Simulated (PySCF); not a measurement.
C4H9NSi at 2 levels of theory: results, times and hardware

C4H9NSi (SMILES C=N[SiH]1CCC1) has 15 atoms, and is taken here as neutral and with spin multiplicity 1. An NMR calculation at the PBE0/pcSseg-1 level (154 basis functions) took 15 s in PySCF, on 1 thread of an Arm Neoverse V1. Every run below took under a minute.

Neighbour distances include: Si–N 1.76 Å, Si–C 1.89 Å, C–N 1.26 Å, C–C 1.55 Å. NMR calculations, computed with PySCF 2.14.0 (with in-house routines). Settings: density fitting. Each one ran with 1 thread of an Arm Neoverse V1.

Method    Basis                     Mean C shielding (ppm)  Mean H shielding (ppm)  HOMO–LUMO gap (eV)  Wall time  Notes
PBE0      pcSseg-1 (154 functions)  127.3                   27.67                   6.16                15 s       continuum solvent, cyclohexane
mPW1PW91  pcSseg-2 (349 functions)  125.2                   27.63                   6.07                59 s

No cost ratio is given, since the runs differ in settings.

Each time is the wall time of a single run on a shared host, where other jobs can slow it. The results hold for the settings shown, and need not be converged.
